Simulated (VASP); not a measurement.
# PoSe at 3 levels of theory: results, times and hardware

The system is a crystal of composition PoSe. A run at the HSE06 level (2 atoms, 6×6×6 k mesh) needed 62 min in VASP, with 1 MPI rank on an Intel Xeon Platinum 8375C (Ice Lake).

Cell: 2 atoms, space group Fm-3m, edges of 4.376 Å, angles of 60°, 29.63 Å³ per atom. Single points, run with VASP 6.6.1. Settings: no spin polarisation. Each one ran with 1 MPI rank on an Intel Xeon Platinum 8375C (Ice Lake).
- PBE (plane waves to 500 eV with PAW (Po_d, Se); 6×6×6 mesh): 12 s; no gap, pressure 0.0 GPa
- r²SCAN (plane waves to 550 eV with PAW (Po_d, Se); 10×10×10 mesh): 2.9 min; no gap, pressure −0.9 GPa
- HSE06 (plane waves to 400 eV with PAW (Po_d, Se); 6×6×6 mesh): 62 min; no gap, pressure −2.6 GPa

No ratio to PBE is drawn for r²SCAN or HSE06, since the runs differ in settings. The times of r²SCAN and HSE06 include a first step with PBE, which took 45 s and 11 s.

Each step of the HSE06 run was launched with `mpirun -np 1 vasp_std > vasp.out`.

Times are wall-clock times, each measured once on a shared host, where other jobs can slow it. The results hold for the settings shown, and need not be converged.
